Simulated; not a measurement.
# What PBE and MP2 cost for Ge6

Ge6 has 6 atoms, and is taken here with a charge of +1 and with spin multiplicity 2. A run at the MP2/def2-SVP level (192 basis functions) finished in 25 s, on 4 threads of an Arm Neoverse V2, building on an earlier run.

Neighbour distances: Ge–Ge 2.44 to 2.60 Å. Single points, computed with an electronic-structure code. Settings: def2-SVP (192 functions); unrestricted; no search from other starts; started from an earlier run. Hardware for each run: 4 threads of an Arm Neoverse V2.

| Method | Energy (hartree) | Correlation energy (hartree) | Wall time | Notes |
| --- | --- | --- | --- | --- |
| PBE-D4 | −12458.43956 | – | 8.5 s | also forces |
| revPBE-D4 | −12459.36706 | – | 7.5 s |  |
| r²SCAN-D4 | −12460.24834 | – | 21 s |  |
| PBE0-D4 | −12458.71747 | – | 30 s |  |
| PBE-QIDH | −12456.65574 | – | 36 s | 54 frozen orbitals |
| MP2 | −12451.67300 | −1.29154 | 25 s | 54 frozen orbitals |

No ratio to PBE-D4 is drawn for the higher levels, since the runs differ in settings. ⟨S²⟩ of the unrestricted determinant reaches 1.48, against 0.75 for a pure spin state.

The MP2 run was launched with `dft run in.yaml --threads 4 --pin off --events-out ev --progress --plain --max-ram 4787MiB`.

Each time is the wall time of a single run on a host shared with other jobs, which makes it rough. The times of the program are those of a development build of December 2026. The results hold for the settings shown, and need not be converged.
